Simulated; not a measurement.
# Timings for MnAsH2O5: PBE and r²SCAN

The system is a crystal of composition MnAsH2O5. A run at the r²SCAN+U level (18 atoms, 5×5×3 k mesh) took 40 s, on 6 threads of an Intel Xeon Platinum 8488C (Sapphire Rapids).

Cell: 18 atoms, space group C2/c, edges of 5.158, 5.158 and 7.312 Å, angles of 104.6°, 104.6° and 96.5°, 9.94 Å³ per atom. Single points with forces and stress, computed with an electronic-structure code.

| Method | Basis | k mesh | Gap (eV) | Pressure (GPa) | Largest force (eV/Å) | Net moment (μB) | Wall time | Hardware | Notes |
| --- | --- | --- | --- | --- | --- | --- | --- | --- | --- |
| PBE-D3(BJ)+U | PAW, 420 eV | 4×4×4 | 1.82 | 17.2 | 1.632 | 8.00 | 27 s | 4 threads, Arm Neoverse V1 | U = 3.9 eV on Mn; spin-polarised; also populations |
| r²SCAN+U | PAW (an earlier set), 500 eV | 5×5×3 | 1.54 | 8.1 | 1.412 | – | 40 s | 6 threads, Intel Xeon Platinum 8488C (Sapphire Rapids) | U = 2.7 eV on Mn; no spin polarisation |

No cost ratio is given, since the runs differ in hardware and settings. The forces show that the atoms are well away from equilibrium.

The r²SCAN+U run was launched with `dft run input.yaml --threads 6 --pin off --max-ram 14336MiB --backend cpu --events-out ev --progress --plain --runs-dir out`.

Times are wall-clock times, each measured once on a shared host, where other jobs can slow it. The program was a development build of December 2026, and later builds may differ in speed. Gaps are read on the k mesh, which can miss the band edges. Some runs may not have reached the lowest state. The results hold for the settings shown, and need not be converged.
